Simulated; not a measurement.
# C4H2Cl2Hf at 2 levels of theory: results, times and hardware

C4H2Cl2Hf has 9 atoms, and is taken here as neutral and with spin multiplicity 3, which need not be its ground state. A run at the CCSD(T)/def2-SVP level (134 basis functions) needed 4.2 min, on 2 threads of an Arm Neoverse V2. Every run below took under five minutes.

Neighbour distances: Hf–Cl 2.35 Å, Hf–C 2.18 Å, C–C 1.26 to 1.67 Å, C–H 1.08 Å. Single points, computed with an electronic-structure code. Settings: unrestricted; core potential. Each run used 2 threads of an Arm Neoverse V2.
- MP2 (def2-TZVPP, 292 functions; 14 frozen orbitals): 66 s; energy −1120.41304 hartree, correlation energy −1.24505 hartree
- CCSD(T) (def2-SVP, 134 functions; 14 frozen orbitals): 4.2 min; energy −1119.70625 hartree, correlation energy −1.03991 hartree

No ratio is drawn from the two times, since the runs differ in settings. ⟨S²⟩ of the unrestricted determinant reaches 2.37, against 2.00 for a pure spin state.

The CCSD(T)/def2-SVP run was launched with `dft run input.yaml --threads 2 --pin off --max-ram 6090MiB --events-out events.jsonl --progress --plain --runs-dir runs`.

Times are wall-clock times, each measured once on a host shared with other jobs, which makes it rough. The times of the program are those of a development build of December 2026. Unless noted, its times include a search for a lower state from other starts. The results hold for the settings shown, and need not be converged.
